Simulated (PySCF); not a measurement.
The cost of calculations on NdOF

NdOF has 3 atoms, and is taken here with a charge of +1 and with spin multiplicity 1. A run at the B3LYP level (58 basis functions) took 3.6 s in PySCF, on 2 threads of an Intel Xeon Platinum 8375C (Ice Lake), building on an earlier run. Every run below took under ten seconds.

Neighbour distances: Nd–F 1.97 Å, Nd–O 1.78 Å. Single points with forces, run with PySCF 2.14.0. Settings: Nd lcecp-2-SVP with ECP48, O def2-SVP, F def2-SVP (58 functions); density fitting; 2 f electrons in the core, outside the multiplicity; started from an earlier run. Hardware for each run: 2 threads of an Intel Xeon Platinum 8375C (Ice Lake).

Method  Energy (hartree)  HOMO–LUMO gap (eV)  Wall time
BLYP    −214.70149        4.00                4.3 s
B3LYP   −214.73769        5.87                3.6 s

No cost ratio is given, because of a start from an earlier run.

The B3LYP run was launched with:
    OMP_NUM_THREADS=2 python run.py

Times are wall-clock times, each measured once on a shared host, where other jobs can slow it. The results hold for the settings shown, and need not be converged.
